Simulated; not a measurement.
# Timings for Si7O16: PBE, HSE06 and more

The system is a supercell of composition Si7O16. A run at the HSE06 level (23 atoms, 1×1×1 shifted k mesh) needed 9.8 s, on 8 threads of an Intel Xeon Platinum 8259CL (Cascade Lake), building on an earlier run. Every run below took under ten seconds.

Cell: 23 atoms, edges of 8.726, 8.726 and 7.186 Å, angles of 65.7°, 65.7° and 48.6°, 15.93 Å³ per atom. Single points with forces, run with an electronic-structure code. Settings: a 1×1×1 shifted k mesh; no spin polarisation. Each run used 8 threads of an Intel Xeon Platinum 8259CL (Cascade Lake).

| Method | Basis | Gap (eV) | Largest force (eV/Å) | Wall time | Notes |
| --- | --- | --- | --- | --- | --- |
| LDA | PAW (an earlier set), 420 eV | 3.19 | 0.656 | 1.5 s |  |
| PBE | PAW (an earlier set), 550 eV | 3.33 | 0.011 | 2.5 s |  |
| r²SCAN | PAW (an earlier set), 500 eV | 3.97 | 0.314 | 2.9 s |  |
| HSE06 | PAW (an earlier set), 420 eV | 5.69 | 0.942 | 9.8 s | started from an earlier run; also populations and analysis of states |

No ratio to PBE is drawn for r²SCAN or HSE06, since the runs differ in settings. From LDA to HSE06 the gap goes from 3.19 to 5.69 eV.

The HSE06 run was launched with `dft run input.yaml --threads 8 --pin off --max-ram 18841MiB --backend cpu --events-out ev --progress --plain --runs-dir out`.

Times are wall-clock times, each measured once on a host shared with other jobs, which makes it rough. The times of the program are those of a development build of December 2026. Gaps lie between the cell's highest filled and lowest empty level on the k mesh. The 1×1×1 mesh is coarse, and a denser one would cost more. The results hold for the settings shown, and need not be converged.
